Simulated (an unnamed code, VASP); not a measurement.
# The cost of calculations on LuFe2Si2

The system is a crystal of composition LuFe2Si2. A run at the r²SCAN level (5 atoms, 9×9×9 k mesh) finished in 8.5 min in VASP, with 1 MPI rank on an Intel Xeon.

Starting cell: 5 atoms, space group I4/mmm, edges of 5.571 Å, angles of 139.7°, 139.7° and 58.4°, 14.35 Å³ per atom. Relaxation of cell and atoms, computed with the unnamed code. Further output: populations. Settings: plane waves to 420 eV with PAW; a 14×14×14 k mesh; spin-polarised; PBE. Result: relaxed volume 14.48 Å³/atom, no gap, net moment 0.44 μB.

Another cell: 5 atoms, space group I4/mmm, edges of 3.844, 3.844 and 5.780 Å, angles of 70.6°, 70.6° and 90°, 15.07 Å³ per atom. Single point with forces and stress, run with VASP 6.6.1. Settings: plane waves to 660 eV with PAW (Fe, Lu, Si); a 9×9×9 k mesh; no spin polarisation. r²SCAN took 8.5 min with 1 MPI rank on an Intel Xeon. Result: no gap, pressure −9.5 GPa, largest force 0.848 eV/Å.

The forces show that the atoms are well away from equilibrium. The time of r²SCAN includes a first step with PBE, which took 2.8 min.

Each step of the r²SCAN run was launched with `mpirun -np 1 vasp_std > vasp.out`.

Times are wall-clock times, each measured once on a shared host, where other jobs can slow it. The results hold for the settings shown, and need not be converged.
